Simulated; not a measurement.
How long does r²SCAN take for YSc3O6?

The system is a crystal of composition YSc3O6. A run at the r²SCAN level (10 atoms, 6×6×2 k mesh) needed 56 s, on 4 threads of an Intel Xeon at 2.7 GHz. Every run below took under a minute.

Cell: 10 atoms, space group P3m1, edges of 3.466, 3.466 and 11.414 Å, angles of 90°, 90° and 120°, 11.87 Å³ per atom. Single points with forces, stress, bands on a path, DOS, Bader charges, populations and fields on a grid, computed with an electronic-structure code. Settings: a 6×6×2 k mesh; no spin polarisation. Hardware for each run: 4 threads of an Intel Xeon at 2.7 GHz.

Method  Basis        Gap (eV)  Pressure (GPa)  Largest force (eV/Å)  Wall time
PBE     PAW, 420 eV  3.38      0.0             0.003                 42 s
r²SCAN  PAW, 500 eV  3.84      −3.3            0.070                 56 s

No cost ratio is given, since the runs differ in settings.

The r²SCAN run was launched with:
    dft run input.yaml --threads 4 --pin off --max-ram 8192MiB --backend cpu --events-out ev --progress --plain --runs-dir out

Times are wall-clock times, each measured once on a host shared with other jobs, which makes it rough. The times of the program are those of a development build of December 2026. Gaps are read on the k mesh, which can miss the band edges. The results hold for the settings shown, and need not be converged.
